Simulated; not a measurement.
# Zr2B2: results and run times by method

Zr2B2 has 4 atoms, and is taken here with a charge of −1 and with spin multiplicity 2. A run at the PBE0-D4/def2-TZVPD level (154 basis functions) took 10 s, on 4 threads of an AMD EPYC 7R43 (Zen 3), building on an earlier run.

Neighbour distances: Zr–Zr 2.53 Å, Zr–B 2.24 Å, B–B 1.58 Å. Single points, run with an electronic-structure code. Settings: def2-TZVPD (154 functions); unrestricted; no search from other starts; core potential; started from an earlier run. Each run used 4 threads of an AMD EPYC 7R43 (Zen 3).

| Method | Energy (hartree) | Wall time |
| --- | --- | --- |
| PBE-D4 | −143.60546 | 12 s |
| r²SCAN-D4 | −143.64057 | 20 s |
| PBE0-D4 | −143.52860 | 10 s |

No ratio to PBE-D4 is drawn for r²SCAN-D4 or PBE0-D4, because of a start from an earlier run. The highest filled level lies above zero in at least one run, where the extra charge is then held only by the finite basis. ⟨S²⟩ of the unrestricted determinant reaches 1.45, against 0.75 for a pure spin state.

The PBE0-D4 run was launched with `dft run in.yaml --threads 4 --pin off --events-out ev --progress --plain --max-ram 3916MiB`.

Times are wall-clock times, each measured once on a host shared with other jobs, which makes it rough. The program was a development build of December 2026, and later builds may differ in speed. Results belong to these settings; their convergence is not shown here.
